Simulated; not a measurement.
The cost of calculations on TlSe

The system is a crystal of composition TlSe. A run at the r²SCAN level (2 atoms, 16×16×16 k mesh) needed 31 s, on 1 thread of an Intel Xeon 6975P-C (Granite Rapids). Every run below took under a minute.

Cell: 2 atoms, space group Fm-3m, edges of 4.302 Å, angles of 60°, 28.14 Å³ per atom. Single points with forces, stress, bands on a path, DOS, Bader charges, populations and fields on a grid, computed with an electronic-structure code. Settings: a 16×16×16 k mesh; no spin polarisation. Each run used 1 thread of an Intel Xeon 6975P-C (Granite Rapids).

Method  Basis        Gap (eV)  Pressure (GPa)  Wall time
PBE     PAW, 420 eV  none      0.0             15 s
r²SCAN  PAW, 500 eV  none      −1.4            31 s

No ratio is drawn from the two times, since the runs differ in settings.

The r²SCAN run was launched with:
    dft run input.yaml --threads 1 --pin off --max-ram 2560MiB --backend cpu --events-out ev --progress --plain --runs-dir out

Each time is the wall time of a single run on a host shared with other jobs, which makes it rough. The times of the program are those of a development build of December 2026. The results hold for the settings shown, and need not be converged.
